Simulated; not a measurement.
The cost of calculations on CH6ClGeNO

CH6ClGeNO (SMILES C[NH][GeH]([OH])[Cl]) has 11 atoms, and is taken here as neutral and with spin multiplicity 1. A run at the CCSD(T)/def2-TZVPP level (267 basis functions) took 11 s, on one NVIDIA H100 GPU and 2 threads of an AMD EPYC 7R13 (Zen 3).

Neighbour distances include: Ge–Cl 2.15 Å, Ge–O 1.77 Å, Ge–N 1.81 Å, C–N 1.45 Å. Single points, run with an electronic-structure code.

Method     Basis                       Energy (hartree)  Correlation energy (hartree)  HOMO–LUMO gap (eV)  Dipole (D)  Wall time  Hardware                                            Notes
PBE-D4     def2-TZVPP (267 functions)  −2708.36360       –                             5.19                3.16        4.7 s      2 threads, AMD EPYC 7R13 (Zen 3)                    also forces
r²SCAN-D4  def2-TZVPP (267 functions)  −2708.93595       –                             5.88                3.24        8.5 s      2 threads, AMD EPYC 7R13 (Zen 3)                    also forces
B3LYP-D4   def2-TZVPP (267 functions)  −2709.14255       –                             7.01                3.22        10 s       2 threads, AMD EPYC 7R13 (Zen 3)                    also forces
PBE0-D4    def2-TZVPP (267 functions)  −2708.46531       –                             7.60                –           6.5 s      2 threads, AMD EPYC 7R13 (Zen 3)
ωB97M-V    def2-TZVPP (267 functions)  −2708.85738       –                             11.69               3.20        20 s       2 threads, AMD EPYC 7R13 (Zen 3)                    also forces
B2PLYP     def2-TZVPP (267 functions)  −2708.43784       –                             –                   –           12 s       2 threads, AMD EPYC 7R13 (Zen 3)                    17 frozen orbitals
MP2        def2-QZVPP (510 functions)  −2707.17768       −1.40205                      –                   –           8.0 s      1 × NVIDIA H100 + 2 threads, AMD EPYC 7R13 (Zen 3)  17 frozen orbitals
CCSD(T)    def2-TZVPP (267 functions)  −2706.86348       −1.15109                      –                   –           11 s       1 × NVIDIA H100 + 2 threads, AMD EPYC 7R13 (Zen 3)  17 frozen orbitals

At the same numerical settings on the same kind of machine, r²SCAN-D4/def2-TZVPP took about 1.8 times as long as PBE-D4/def2-TZVPP, and ωB97M-V/def2-TZVPP about 4.2 times. No ratio to PBE-D4/def2-TZVPP is drawn for some of the others, since the runs differ in hardware or settings.

Neighbour distances at the start include: Ge–Cl 2.18 Å, Ge–O 1.79 Å, Ge–N 1.83 Å, C–N 1.46 Å. Geometry optimisation, run with an electronic-structure code. Settings: def2-TZVP (214 functions). PBE0-D4 took 16 s on one NVIDIA H100 GPU and 2 threads of an AMD EPYC 7R13 (Zen 3). Result: energy −2708.46158 hartree, dipole 3.28 D.

The CCSD(T)/def2-TZVPP run was launched with:
    dft run in.yaml --threads 2 --pin off --events-out ev --progress --plain --max-ram 32768MiB --backend cuda --devices 0, --max-vram 18GiB

Times are wall-clock times, each measured once on a shared host, where other jobs can slow it. Other jobs may have used the GPU too. The program was a development build of December 2026, and later builds may differ in speed. Unless noted, its times include a search for a lower state from other starts. Results belong to these settings; their convergence is not shown here.
